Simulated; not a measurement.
# How long does CCSD(T) take for Na6?

Na6 has 6 atoms, and is taken here with a charge of −1 and with spin multiplicity 2. A run at the CCSD(T)/def2-SVPD level (108 basis functions) finished in 81 s, on 4 threads of an AMD EPYC 7B13 (Zen 3), building on an earlier run. Every run below took under five minutes.

Neighbour distances: Na–Na 3.40 to 3.82 Å. Single points, run with an electronic-structure code. Settings: unrestricted; no search from other starts. Each run used 4 threads of an AMD EPYC 7B13 (Zen 3).

| Method | Basis | Energy (hartree) | Correlation energy (hartree) | Wall time | Notes |
| --- | --- | --- | --- | --- | --- |
| PBE | def2-TZVPD (210 functions) | −973.13133 | – | 7.0 s | started from an earlier run; also forces |
| revPBE | def2-TZVPD (210 functions) | −973.57770 | – | 6.5 s | started from an earlier run |
| r²SCAN | def2-TZVPD (210 functions) | −973.62335 | – | 35 s | started from an earlier run |
| HF | STO-3G (54 functions) | −957.60747 | – | 0.40 s |  |
| BHLYP | def2-TZVPD (210 functions) | −973.73588 | – | 24 s | started from an earlier run |
| PBE0 | def2-TZVPD (210 functions) | −973.21004 | – | 13 s | started from an earlier run |
| B2PLYP | def2-TZVPD (210 functions) | −973.38398 | – | 16 s | 6 frozen orbitals; started from an earlier run |
| MP2 | def2-TZVPD (210 functions) | −972.20985 | −1.06438 | 44 s | 6 frozen orbitals; started from an earlier run |
| CCSD(T) | def2-SVPD (108 functions) | −970.91750 | −0.12489 | 81 s | 6 frozen orbitals; started from an earlier run |

No ratio to PBE/def2-TZVPD is drawn for the higher levels, since the runs differ in settings. The highest filled level lies above zero in at least one run, where the extra charge is then held only by the finite basis. ⟨S²⟩ of the unrestricted determinant reaches 2.71, against 0.75 for a pure spin state. The T1 diagnostic reaches 0.055, so coupled cluster is less dependable here than usual.

The CCSD(T)/def2-SVPD run was launched with `dft run in.yaml --threads 4 --pin off --events-out ev --progress --plain --max-ram 4787MiB`.

Times are wall-clock times, each measured once on a host shared with other jobs, which makes it rough. The program was a development build of December 2026, and later builds may differ in speed. The results hold for the settings shown, and need not be converged.
